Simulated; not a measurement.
# The cost of calculations on CBFSn

CBFSn (SMILES FB=[C]=[Sn]) has 4 atoms, and is taken here as neutral and with spin multiplicity 3, which need not be its ground state. A run at the CCSD(T)/def2-TZVPP level (143 basis functions) took 74 s, on 1 thread of an Intel Xeon 6975P-C (Granite Rapids). Every run below took under five minutes.

Neighbour distances: Sn–C 2.14 Å, B–F 1.29 Å, B–C 1.39 Å. Single points, run with an electronic-structure code. Settings: unrestricted; core potential. Each run used 1 thread of an Intel Xeon 6975P-C (Granite Rapids).
- PBE0 (def2-TZVPD, 170 functions; also forces): 26 s; energy −376.90398 hartree, dipole 0.22 D
- CCSD(T) (def2-TZVPP, 143 functions; 7 frozen orbitals): 74 s; energy −376.12325 hartree, correlation energy −0.76868 hartree

No cost ratio is given, since the runs differ in settings.

Another geometry was used too. Neighbour distances: Sn–C 2.13 Å, B–F 1.30 Å, B–C 1.38 Å. Single point, computed with an electronic-structure code. Settings: def2-SVP (68 functions); unrestricted; no search from other starts; core potential. r²SCAN-D4 took 11 s on 1 thread of an Intel Xeon 6975P-C (Granite Rapids). Result: energy −376.87748 hartree.

The CCSD(T)/def2-TZVPP run was launched with `dft run input.yaml --threads 1 --pin off --max-ram 2610MiB --events-out events.jsonl --progress --plain --runs-dir runs`.

Times are wall-clock times, each measured once on a shared host, where other jobs can slow it. The program was a development build of December 2026, and later builds may differ in speed. Unless noted, its times include a search for a lower state from other starts. Results belong to these settings; their convergence is not shown here.
